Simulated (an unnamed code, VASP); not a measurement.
# The cost of calculations on NiSbO3

The system is a crystal of composition NiSbO3. A run at the HSE06 level (5 atoms, 3×3×3 k mesh) took 18 s in the unnamed code, on 2 threads of an Intel Xeon 6975P-C (Granite Rapids).

Cell: 5 atoms, space group Pm-3m, edges of 3.877 Å, angles of 90°, 11.65 Å³ per atom. Single points with forces, stress and fields on a grid, computed with the unnamed code. Settings: plane waves to 420 eV with PAW; no spin polarisation.

| Method | k mesh | Gap (eV) | Pressure (GPa) | Wall time | Hardware | Notes |
| --- | --- | --- | --- | --- | --- | --- |
| PBE | 5×5×5 | none | −11.2 | 1.4 s | 1 thread, Intel Xeon Platinum 8488C (Sapphire Rapids) |  |
| HSE06 | 3×3×3 | none | −20.2 | 18 s | 2 threads, Intel Xeon 6975P-C (Granite Rapids) | also DOS, Bader charges and populations |

No ratio is drawn from the two times, since the runs differ in hardware and settings.

Another cell: 10 atoms, space group Pm-3m, edges of 7.572, 3.786 and 3.786 Å, angles of 90°, 10.85 Å³ per atom. Single point with populations and fields on a grid, computed with VASP 6.6.1. Settings: plane waves to 660 eV with PAW (Ni, O, Sb); a 3×6×6 k mesh; spin-polarised; r²SCAN. Result: no gap, pressure −6.5 GPa.

The HSE06 run was launched with `dft run input.yaml --threads 2 --pin off --max-ram 5120MiB --backend cpu --events-out ev --progress --plain --runs-dir out`.

Each time is the wall time of a single run on a shared host, where other jobs can slow it. The times of the unnamed code are those of a development build of December 2026. The 3×3×3 mesh is coarse, and a denser one would cost more. Results belong to these settings; their convergence is not shown here.
